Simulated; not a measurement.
# What HF and r²SCAN cost for C2H8NSb

C2H8NSb (SMILES C[NH2+][Sb-][CH3]) has 12 atoms, and is taken here as neutral and with spin multiplicity 1. A run at the r²SCAN-D4/def2-SVP level (108 basis functions) finished in 3.3 s, on 2 threads of an Intel Xeon Platinum 8259CL (Cascade Lake).

Neighbour distances include: Sb–N 2.46 Å, C–Sb 2.20 Å, C–N 1.45 Å, N–H 1.01 Å. Single points, run with an electronic-structure code. Hardware for each run: 2 threads of an Intel Xeon Platinum 8259CL (Cascade Lake).

| Method | Basis | Energy (hartree) | Wall time | Notes |
| --- | --- | --- | --- | --- |
| r²SCAN-D4 | def2-SVP (108 functions) | −375.88750 | 3.3 s | no search from other starts; core potential |
| HF | STO-3G (50 functions) | −6384.51597 | 0.97 s |  |

No ratio is drawn from the two times, since the runs differ in settings.

The r²SCAN-D4/def2-SVP run was launched with `dft run input.yaml --threads 2 --pin off --max-ram 4350MiB --events-out events.jsonl --progress --plain --runs-dir runs`.

Times are wall-clock times, each measured once on a shared host, where other jobs can slow it. The program was a development build of December 2026, and later builds may differ in speed. Unless noted, its times include a search for a lower state from other starts. Results belong to these settings; their convergence is not shown here.
